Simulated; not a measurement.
# The cost of calculations on C4H3N3

C4H3N3 (SMILES N#Cc1cnc[nH]1) has 10 atoms, and is taken here as neutral and with spin multiplicity 1. A run at the CCSD(T)/def2-SVP level (113 basis functions) finished in 20 s, on 2 threads of an Arm Neoverse V2. Every run below took under a minute.

Neighbour distances: C–N 1.16 to 1.39 Å, C–C 1.39 to 1.42 Å, N–H 1.01 Å, C–H 1.09 Å. Single points, computed with an electronic-structure code. Each run used 2 threads of an Arm Neoverse V2.

| Method | Basis | Energy (hartree) | Correlation energy (hartree) | Wall time | Notes |
| --- | --- | --- | --- | --- | --- |
| MP2 | def2-TZVPP (259 functions) | −317.86608 | −1.20259 | 9.3 s | 7 frozen orbitals |
| CCSD(T) | def2-SVP (113 functions) | −317.35703 | −1.05322 | 20 s | 7 frozen orbitals |

No cost ratio is given, since the runs differ in settings.

Another geometry was used too. Neighbour distances: C–N 1.15 to 1.38 Å, C–C 1.38 to 1.40 Å, N–H 1.01 Å, C–H 1.07 Å. Single point, run with an electronic-structure code. Settings: def2-SVP (113 functions); no search from other starts. r²SCAN-D4 took 2.4 s on 2 threads of an Arm Neoverse V2. Result: energy −318.04957 hartree, HOMO–LUMO gap 4.75 eV.

The CCSD(T)/def2-SVP run was launched with `dft run input.yaml --threads 2 --pin off --max-ram 5220MiB --events-out events.jsonl --progress --plain --runs-dir runs`.

Times are wall-clock times, each measured once on a host shared with other jobs, which makes it rough. The times of the program are those of a development build of December 2026. Unless noted, its times include a search for a lower state from other starts. The results hold for the settings shown, and need not be converged.
